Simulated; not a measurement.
# CH2As at 10 levels of theory: results, times and hardware

CH2As has 4 atoms, and is taken here as neutral and with spin multiplicity 2. A run at the CCSD(T)/def2-QZVPP level (206 basis functions) finished in 61 min, on 1 thread of an AMD EPYC 7R43 (Zen 3).

Neighbour distances: C–As 1.99 Å, C–H 1.08 Å. Single points, computed with an electronic-structure code.

| Method | Basis | Energy (hartree) | Correlation energy (hartree) | Wall time | Hardware | Notes |
| --- | --- | --- | --- | --- | --- | --- |
| BLYP | def2-QZVPP (206 functions) | −2275.21238 | – | 16 s | 1 thread, AMD EPYC 7R43 (Zen 3) | unrestricted |
| PBE | def2-QZVPP (206 functions) | −2274.78340 | – | 7.5 s | 1 thread, AMD EPYC 7R43 (Zen 3) | unrestricted |
| B97M-V | def2-QZVPP (206 functions) | −2274.74983 | – | 27 s | 1 thread, AMD EPYC 7R43 (Zen 3) | unrestricted |
| r²SCAN | def2-QZVPP (206 functions) | −2275.13465 | – | 20 s | 1 thread, AMD EPYC 7R43 (Zen 3) | unrestricted |
| HF | def2-QZVPP (206 functions) | −2273.24996 | – | 41 s | 1 thread, AMD EPYC 7R43 (Zen 3) | unrestricted |
| B3LYP | def2-QZVPP (206 functions) | −2275.21634 | – | 13 s | 1 thread, AMD EPYC 7R43 (Zen 3) | unrestricted |
| PBE0 | def2-QZVPP (206 functions) | −2274.84442 | – | 13 s | 1 thread, AMD EPYC 7R43 (Zen 3) | unrestricted |
| ωB97M-V | def2-QZVPP (206 functions) | −2275.01550 | – | 37 s | 1 thread, AMD EPYC 7R43 (Zen 3) | unrestricted |
| B2PLYP | def2-QZVPP (206 functions) | −2274.71923 | – | 51 s | 1 thread, AMD EPYC 7R43 (Zen 3) | 15 frozen orbitals; unrestricted |
| CCSD(T) | def2-TZVPP (107 functions) | −2273.49931 | −0.33359 | 26 s | 1 × NVIDIA H100 + 2 threads, AMD EPYC 7R13 (Zen 3) | 15 frozen orbitals; restricted open-shell |
| CCSD(T) | def2-QZVPP (206 functions) | −2273.56146 | −0.34858 | 61 min | 1 thread, AMD EPYC 7R43 (Zen 3) | 15 frozen orbitals; restricted open-shell |

No ratio to PBE/def2-QZVPP is drawn for the higher levels, because of different hardware or settings or searches for a lower state. ⟨S²⟩ of the unrestricted determinant reaches 1.53, against 0.75 for a pure spin state.

The CCSD(T)/def2-QZVPP run was launched with `dft run in.yaml --threads 1 --pin off --events-out ev --progress --plain --max-ram 2393MiB`.

Each time is the wall time of a single run on a shared host, where other jobs can slow it. Other jobs may have used the GPU too. The times of the program are those of a development build of December 2026. Unless noted, its times include a search for a lower state from other starts. The results hold for the settings shown, and need not be converged.
